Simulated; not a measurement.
# Hg3TeBr4: results and run times by method

Hg3TeBr4 has 8 atoms, and is taken here with a charge of −1 and with spin multiplicity 2. A run at the PBE0-D4/def2-SVP level (250 basis functions) finished in 28 s, on 6 threads of an Intel Xeon at 2.7 GHz. Every run below took under a minute.

Neighbour distances: Hg–Te 2.68 to 3.30 Å, Hg–Br 2.46 to 2.49 Å. Single points, computed with an electronic-structure code. Settings: def2-SVP (250 functions); unrestricted; no search from other starts; core potential. Each one ran with 6 threads of an Intel Xeon at 2.7 GHz.

| Method | Energy (hartree) | Wall time | Notes |
| --- | --- | --- | --- |
| PBE-D4 | −11022.71912 | 8.5 s | started from an earlier run |
| PBE0-D4 | −11022.97120 | 28 s |  |
| r²SCAN0-D4 | −11024.21967 | 36 s | started from an earlier run |

No ratio to PBE-D4 is drawn for PBE0-D4 or r²SCAN0-D4, because of different settings or a start from an earlier run. The highest filled level lies above zero in at least one run, where the extra charge is then held only by the finite basis.

The PBE0-D4 run was launched with `dft run in.yaml --threads 6 --pin off --events-out ev --progress --plain --max-ram 7833MiB`.

Times are wall-clock times, each measured once on a host shared with other jobs, which makes it rough. The program was a development build of December 2026, and later builds may differ in speed. The results hold for the settings shown, and need not be converged.
